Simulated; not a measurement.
Timings for CH5FSi: BLYP and PBE0

CH5FSi has 8 atoms, and is taken here as neutral and with spin multiplicity 1. A geometry optimisation at the PBE0/cc-pVDZ level (71 basis functions) finished in 7.9 s, on 1 thread of an AMD EPYC 9R45 (Zen 5). Every run below took under a minute.

Neighbour distances at the start: Si–F 1.67 Å, Si–H 1.56 Å, C–H 1.10 to 1.11 Å. No bond of normal length joins SiHF and CH4, which come within 2.49 Å. Geometry optimisation, run with an electronic-structure code. Settings: cc-pVDZ (71 functions). PBE0 took 7.9 s on 1 thread of an AMD EPYC 9R45 (Zen 5). Result: energy −430.16395 hartree, dipole 1.45 D.

Neighbour distances at the start: Si–F 1.66 Å, Si–H 1.56 Å, C–H 1.11 Å. No bond of normal length joins SiHF and CH4, which come within 2.59 Å. Geometry optimisation, run with an electronic-structure code. Settings: def2-SVP (71 functions). BLYP-D4 took 34 s on 1 thread of an Arm Neoverse V2. Result: energy −430.20394 hartree, dipole 1.13 D.

The PBE0/cc-pVDZ run was launched with:
    dft run input.yaml --threads 1 --pin off --max-ram 2048MiB --backend cpu --events-out ev --progress --plain --runs-dir out

Each time is the wall time of a single run on a host shared with other jobs, which makes it rough. The program was a development build of December 2026, and later builds may differ in speed. Unless noted, its times include a search for a lower state from other starts. Results belong to these settings; their convergence is not shown here.
